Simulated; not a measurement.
# C10H14Ru at 6 levels of theory: results, times and hardware

C10H14Ru has 25 atoms, and is taken here as neutral and with spin multiplicity 3, which need not be its ground state. A run at the MP2/def2-SVP level (241 basis functions) took 17 s, on 4 threads of an Arm Neoverse V2, building on an earlier run. Every run below took under five minutes.

Neighbour distances: Ru–C 2.13 to 2.60 Å, C–C 1.38 to 1.45 Å, C–H 1.10 to 1.11 Å. Single points, run with an electronic-structure code. Settings: unrestricted; no search from other starts; core potential; started from an earlier run. Hardware for each run: 4 threads of an Arm Neoverse V2.

| Method | Basis | Energy (hartree) | Correlation energy (hartree) | Wall time | Notes |
| --- | --- | --- | --- | --- | --- |
| PBE-D4 | def2-TZVP (434 functions) | −484.00248 | – | 16 s |  |
| revPBE-D4 | def2-TZVP (434 functions) | −484.50134 | – | 16 s |  |
| r²SCAN-D4 | def2-TZVP (434 functions) | −484.28563 | – | 38 s |  |
| PBE0-D4 | def2-TZVP (434 functions) | −483.99045 | – | 38 s |  |
| B2PLYP | def2-TZVP (434 functions) | −483.95564 | – | 71 s | 10 frozen orbitals |
| MP2 | def2-SVP (241 functions) | −482.31355 | −1.82189 | 17 s | 10 frozen orbitals |

No ratio to PBE-D4/def2-TZVP is drawn for the higher levels, because of different settings or a start from an earlier run. ⟨S²⟩ of the unrestricted determinant reaches 2.32, against 2.00 for a pure spin state.

The MP2/def2-SVP run was launched with `dft run in.yaml --threads 4 --pin off --events-out ev --progress --plain --max-ram 6963MiB`.

Each time is the wall time of a single run on a host shared with other jobs, which makes it rough. The times of the program are those of a development build of December 2026. Results belong to these settings; their convergence is not shown here.
